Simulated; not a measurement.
ZrF2: results and run times by method

ZrF2 has 3 atoms, and is taken here with a charge of +1 and with spin multiplicity 2. A run at the CCSDT(Q)/def2-SVP level (59 basis functions) finished in 34 s, on one NVIDIA H100 GPU and 2 threads of an AMD EPYC 7R13 (Zen 3).

Neighbour distances: Zr–F 1.91 Å. Single points, computed with an electronic-structure code. Settings: def2-SVP (59 functions); unrestricted; core potential.

Method    Energy (hartree)  Correlation energy (hartree)  Wall time  Hardware                                            Notes
PBE       −246.22067        –                             11 s       1 thread, AMD EPYC 7R13 (Zen 3)
r²SCAN    −246.33228        –                             24 s       1 thread, AMD EPYC 7R13 (Zen 3)                     also forces
HF        −245.10619        –                             3.6 s      1 thread, AMD EPYC 7R13 (Zen 3)
B3LYP     −246.40524        –                             5.5 s      1 thread, AMD EPYC 7R13 (Zen 3)
BHLYP     −246.22910        –                             6.5 s      1 thread, AMD EPYC 7R13 (Zen 3)
PBE0      −246.18832        –                             8.5 s      1 thread, AMD EPYC 7R13 (Zen 3)                     also forces
B2PLYP    −246.09647        –                             12 s       1 thread, AMD EPYC 7R13 (Zen 3)                     6 frozen orbitals
RPA@PBE   −245.71452        −0.66805                      12 s       1 thread, AMD EPYC 7R13 (Zen 3)                     6 frozen orbitals
CCSD(T)   −245.55429        −0.44810                      40 s       1 thread, AMD EPYC 7R13 (Zen 3)                     6 frozen orbitals; also forces
CCSDT(Q)  −245.55618        −0.44999                      34 s       1 × NVIDIA H100 + 2 threads, AMD EPYC 7R13 (Zen 3)  6 frozen orbitals

No ratio to PBE is drawn for the higher levels, because of different hardware or settings or searches for a lower state. CCSDT(Q) lies 1.89 millihartree below CCSD(T).

The CCSDT(Q) run was launched with:
    dft run in.yaml --threads 2 --pin off --events-out ev --progress --plain --max-ram 24576MiB --backend cuda --devices 0, --max-vram 18GiB

Times are wall-clock times, each measured once on a shared host, where other jobs can slow it. Other jobs may have used the GPU too. The times of the program are those of a development build of December 2026. Unless noted, its times include a search for a lower state from other starts. Results belong to these settings; their convergence is not shown here.
